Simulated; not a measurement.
# SiPH2 at 3 levels of theory: results, times and hardware

SiPH2 (SMILES [SiH]#[PH+]) has 4 atoms, and is taken here with a charge of +1 and with spin multiplicity 1. A run at the CCSD(T)/def2-TZVPP level (112 basis functions) needed 3.0 s, on 1 thread of an Intel Xeon Platinum 8488C (Sapphire Rapids). Every run below took under ten seconds.

Neighbour distances: Si–P 2.00 Å, P–H 1.51 Å, Si–H 1.48 Å. Single points, run with an electronic-structure code. Each one ran with 1 thread of an Intel Xeon Platinum 8488C (Sapphire Rapids).

| Method | Basis | Energy (hartree) | Correlation energy (hartree) | HOMO–LUMO gap (eV) | Wall time | Notes |
| --- | --- | --- | --- | --- | --- | --- |
| PBE0 | def2-TZVPD (104 functions) | −631.43405 | – | 4.71 | 1.5 s | also forces |
| CCSD(T) | def2-TZVPP (112 functions) | −630.78149 | −0.29053 | – | 3.0 s | 10 frozen orbitals |

No ratio is drawn from the two times, since the runs differ in settings.

Another geometry was used too. Neighbour distances: Si–P 2.06 Å, P–H 1.43 Å, Si–H 1.46 Å. Single point, run with an electronic-structure code. Settings: def2-SVP (46 functions); no search from other starts. r²SCAN-D4 took 0.54 s on 1 thread of an Intel Xeon Platinum 8488C (Sapphire Rapids). Result: energy −631.40620 hartree.

The CCSD(T)/def2-TZVPP run was launched with `dft run input.yaml --threads 1 --pin off --max-ram 2610MiB --events-out events.jsonl --progress --plain --runs-dir runs`.

Times are wall-clock times, each measured once on a host shared with other jobs, which makes it rough. The program was a development build of December 2026, and later builds may differ in speed. Unless noted, its times include a search for a lower state from other starts. The results hold for the settings shown, and need not be converged.
